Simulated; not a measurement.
# C2H7GeN: results and run times by method

C2H7GeN (SMILES [CH3][GeH2][CH]=N) has 11 atoms, and is taken here as neutral and with spin multiplicity 1. A run at the CCSD(T)/def2-TZVPP level (239 basis functions) needed 2.5 min, on 4 threads of an Arm Neoverse V1. Every run below took under five minutes.

Neighbour distances include: Ge–C 1.95 to 1.98 Å, C–N 1.27 Å, Ge–H 1.54 Å, N–H 1.02 Å. Single points, computed with an electronic-structure code. Each one ran with 4 threads of an Arm Neoverse V1.

| Method | Basis | Energy (hartree) | Correlation energy (hartree) | HOMO–LUMO gap (eV) | Dipole (D) | Wall time | Notes |
| --- | --- | --- | --- | --- | --- | --- | --- |
| PBE-D4 | def2-TZVPP (239 functions) | −2211.71402 | – | 3.90 | 1.94 | 2.4 s | also forces |
| r²SCAN-D4 | def2-TZVPP (239 functions) | −2212.11364 | – | 4.36 | 2.01 | 4.6 s | also forces |
| PBE0-D4 | def2-TZVPP (239 functions) | −2211.78179 | – | 6.38 | – | 2.7 s |  |
| ωB97M-V | def2-TZVPP (239 functions) | −2212.01526 | – | 10.89 | 2.12 | 11 s | also forces |
| ωB97X-V | def2-TZVPP (239 functions) | −2211.97222 | – | 11.09 | – | 7.5 s |  |
| B2PLYP | def2-TZVPP (239 functions) | −2211.71478 | – | – | – | 5.5 s | 12 frozen orbitals |
| MP2 | def2-QZVPP (470 functions) | −2210.80456 | −1.10514 | – | – | 23 s | 12 frozen orbitals |
| CCSD(T) | def2-TZVPP (239 functions) | −2210.52682 | −0.87553 | – | – | 2.5 min | 12 frozen orbitals |

At the same numerical settings on the same kind of machine, r²SCAN-D4/def2-TZVPP took about 1.9 times as long as PBE-D4/def2-TZVPP, and ωB97M-V/def2-TZVPP about 4.3 times. No ratio to PBE-D4/def2-TZVPP is drawn for the other higher levels, since the runs differ in settings.

The CCSD(T)/def2-TZVPP run was launched with `dft run in.yaml --threads 4 --pin off --events-out ev --progress --plain --max-ram 10444MiB`.

Times are wall-clock times, each measured once on a host shared with other jobs, which makes it rough. The program was a development build of December 2026, and later builds may differ in speed. Unless noted, its times include a search for a lower state from other starts. Results belong to these settings; their convergence is not shown here.
